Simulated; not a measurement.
What PBE and HSE06 cost for Y16O23

The system is a supercell of composition Y16O23 with a charge of +1 per cell. A run at the HSE06 level (39 atoms, 1×1×1 shifted k mesh) needed 2.9 min, on 8 threads of an Arm Neoverse V1, building on an earlier run.

Cell: 39 atoms, edges of 9.229 Å, angles of 109.5°, 15.52 Å³ per atom. Single points with forces, run with an electronic-structure code. Settings: a 1×1×1 shifted k mesh; spin-polarised; total moment held. Each one ran with 8 threads of an Arm Neoverse V1.

Method  Basis                         Gap (eV)  Largest force (eV/Å)  Net moment (μB)  Wall time  Notes
LDA     PAW (an earlier set), 420 eV  0.81      0.382                 1.00             14 s
PBE     PAW (an earlier set), 550 eV  1.23      0.003                 1.00             14 s
r²SCAN  PAW (an earlier set), 500 eV  1.54      0.047                 1.00             30 s
HSE06   PAW (an earlier set), 420 eV  2.04      0.191                 1.00             2.9 min    started from an earlier run; also populations, field gradients and analysis of states

No ratio to PBE is drawn for r²SCAN or HSE06, since the runs differ in settings. The gap is 1.23 eV wider with HSE06 than with LDA.

The HSE06 run was launched with:
    dft run input.yaml --threads 8 --pin off --max-ram 18841MiB --backend cpu --events-out ev --progress --plain --runs-dir out

Each time is the wall time of a single run on a shared host, where other jobs can slow it. The program was a development build of December 2026, and later builds may differ in speed. With spin, its times can include a search for a lower state. Gaps lie between the cell's highest filled and lowest empty level on the k mesh. The 1×1×1 mesh is coarse, and a denser one would cost more. Results belong to these settings; their convergence is not shown here.
